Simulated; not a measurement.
# Be3O3: results and run times by method

Be3O3 has 6 atoms, and is taken here with a charge of +1 and with spin multiplicity 2. A run at the CCSD(T)/def2-TZVPP level (150 basis functions) needed 1.9 min, on 4 threads of an Arm Neoverse V2, building on an earlier run.

Neighbour distances: Be–O 1.44 to 1.53 Å, Be–Be 2.26 Å. Single points, computed with an electronic-structure code. Settings: unrestricted; no search from other starts; started from an earlier run. Hardware for each run: 4 threads of an Arm Neoverse V2.

| Method | Basis | Energy (hartree) | Correlation energy (hartree) | Wall time | Notes |
| --- | --- | --- | --- | --- | --- |
| PBE-D4 | def2-TZVP (150 functions) | −269.62149 | – | 3.7 s |  |
| revPBE-D4 | def2-TZVP (150 functions) | −269.87038 | – | 3.7 s |  |
| r²SCAN-D4 | def2-TZVP (150 functions) | −269.81425 | – | 3.2 s |  |
| HSE06-D4 | def2-TZVP (150 functions) | −269.60662 | – | 2.8 s |  |
| PBE0-D4 | def2-TZVP (150 functions) | −269.61985 | – | 2.8 s |  |
| ωB97M-V | def2-TZVP (150 functions) | −269.86926 | – | 16 s |  |
| B2PLYP | def2-TZVP (150 functions) | −269.77843 | – | 3.5 s | 3 frozen orbitals |
| MP2 | def2-TZVP (150 functions) | −269.40414 | −0.84330 | 1.6 s | 3 frozen orbitals |
| RPA@PBE | def2-TZVP (150 functions) | −269.87559 | −1.38550 | 4.0 s | 3 frozen orbitals |
| CCSD(T) | def2-TZVPP (150 functions) | −269.46400 | −0.90316 | 1.9 min | 3 frozen orbitals |

No ratio to PBE-D4/def2-TZVP is drawn for the higher levels, because of different settings or a start from an earlier run. The T1 diagnostic reaches 0.055, so coupled cluster is less dependable here than usual.

The CCSD(T)/def2-TZVPP run was launched with `dft run in.yaml --threads 4 --pin off --events-out ev --progress --plain --max-ram 3916MiB`.

Times are wall-clock times, each measured once on a shared host, where other jobs can slow it. The program was a development build of December 2026, and later builds may differ in speed. The results hold for the settings shown, and need not be converged.
